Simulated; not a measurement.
# KNaTi4P6O24: results and run times by method

The system is a periodic cell of composition KNaTi4P6O24. A run at the r²SCAN level (36 atoms, 3×3×3 k mesh) finished in 2.9 min, on 1 thread of an Arm Neoverse V1. Every run below took under five minutes.

Cell: 36 atoms, space group R-3, edges of 9.076 Å, angles of 56.3°, 13.43 Å³ per atom. Single points with forces, stress, populations and field gradients, computed with an electronic-structure code. Settings: a 3×3×3 k mesh; no spin polarisation. Each one ran with 1 thread of an Arm Neoverse V1.

| Method | Basis | Gap (eV) | Pressure (GPa) | Largest force (eV/Å) | Wall time |
| --- | --- | --- | --- | --- | --- |
| PBE | PAW, 420 eV | 2.55 | 0.2 | 0.196 | 90 s |
| r²SCAN | PAW, 500 eV | 2.89 | −4.8 | 0.337 | 2.9 min |

No cost ratio is given, since the runs differ in settings.

The r²SCAN run was launched with `dft run input.yaml --threads 1 --pin off --max-ram 2560MiB --backend cpu --events-out ev --progress --plain --runs-dir out`.

Times are wall-clock times, each measured once on a host shared with other jobs, which makes it rough. The program was a development build of December 2026, and later builds may differ in speed. Gaps are read on the k mesh, which can miss the band edges. The results hold for the settings shown, and need not be converged.
